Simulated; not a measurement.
# Timings for SrAl2S4: PBE and r²SCAN

The system is a crystal of composition SrAl2S4. A run at the r²SCAN level (14 atoms, 6×6×3 k mesh) took 84 s, on 1 thread of an Arm Neoverse V1. Every run below took under five minutes.

Cell: 14 atoms, space group Cccm, edges of 6.050, 6.050 and 10.587 Å, angles of 90°, 90° and 121.3°, 23.65 Å³ per atom. Single points with forces, stress, populations and field gradients, computed with an electronic-structure code. Settings: a 6×6×3 k mesh; no spin polarisation. Each one ran with 1 thread of an Arm Neoverse V1.
- PBE (plane waves to 420 eV with PAW): 39 s; gap 3.99 eV, pressure 1.4 GPa, largest force 0.275 eV/Å
- r²SCAN (plane waves to 500 eV with PAW): 84 s; gap 4.36 eV, pressure 0.2 GPa, largest force 0.056 eV/Å

No cost ratio is given, since the runs differ in settings.

The r²SCAN run was launched with `dft run input.yaml --threads 1 --pin off --max-ram 2560MiB --backend cpu --events-out ev --progress --plain --runs-dir out`.

Each time is the wall time of a single run on a shared host, where other jobs can slow it. The program was a development build of December 2026, and later builds may differ in speed. Gaps are read on the k mesh, which can miss the band edges. Results belong to these settings; their convergence is not shown here.
